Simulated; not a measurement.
# How long does r²SCAN take for C5H9NO2?

C5H9NO2 (SMILES C=C(CC(N)=O)OC) has 17 atoms, and is taken here as neutral and with spin multiplicity 1. A run at the r²SCAN-D4/def2-SVP level (157 basis functions) took 2.2 s, on 4 threads of an Arm Neoverse V1. Every run below took under ten seconds.

Neighbour distances include: C–O 1.21 to 1.41 Å, C–N 1.35 Å, C–C 1.33 to 1.53 Å, N–H 1.01 Å. Single points, run with an electronic-structure code. Each run used 4 threads of an Arm Neoverse V1.

| Method | Basis | Energy (hartree) | Wall time | Notes |
| --- | --- | --- | --- | --- |
| r²SCAN-D4 | def2-SVP (157 functions) | −400.62117 | 2.2 s | no search from other starts |
| HF | STO-3G (49 functions) | −393.63116 | 0.24 s |  |

No ratio is drawn from the two times, since the runs differ in settings.

The r²SCAN-D4/def2-SVP run was launched with `dft run input.yaml --threads 4 --pin off --max-ram 7830MiB --events-out events.jsonl --progress --plain --runs-dir runs`.

Times are wall-clock times, each measured once on a host shared with other jobs, which makes it rough. The times of the program are those of a development build of December 2026. Unless noted, its times include a search for a lower state from other starts. The results hold for the settings shown, and need not be converged.
